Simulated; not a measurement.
# Timings for C6H18HfIN3: r²SCAN and PBE0

C6H18HfIN3 has 29 atoms, and is taken here with a charge of +1 and with spin multiplicity 2. A run at the PBE0/def2-SVPD level (394 basis functions) took 26 s, on one NVIDIA H100 GPU and 11 threads of an AMD EPYC 7R13 (Zen 3). Every run below took under five minutes.

Neighbour distances include: Hf–I 2.78 Å, Hf–N 2.03 Å, Hf–C 2.99 Å, C–N 1.44 to 1.45 Å. Single point with forces, run with an electronic-structure code. Settings: def2-SVPD (394 functions); unrestricted; core potential. PBE0 took 26 s on one NVIDIA H100 GPU and 11 threads of an AMD EPYC 7R13 (Zen 3). Result: energy −748.56113 hartree.

Another geometry was used too. Neighbour distances include: Hf–I 2.67 Å, Hf–N 1.95 Å, Hf–C 2.87 to 3.04 Å, C–N 1.39 Å. The geometry need not be a minimum. Single point with forces, computed with an electronic-structure code. Settings: ANO-RCC-VTZP (694 functions); restricted open-shell. r²SCAN-D4 took 99 s on one NVIDIA H100 GPU and 11 threads of an AMD EPYC 7R13 (Zen 3). Result: energy −22599.59495 hartree.

The PBE0/def2-SVPD run was launched with `dft run in.yaml --threads 11 --pin off --events-out ev --progress --plain --max-ram 120832MiB --backend cuda --devices 0, --max-vram 75GiB`.

Times are wall-clock times, each measured once on a host shared with other jobs, which makes it rough. The times of the program are those of a development build of December 2026. Unless noted, its times include a search for a lower state from other starts. Results belong to these settings; their convergence is not shown here.
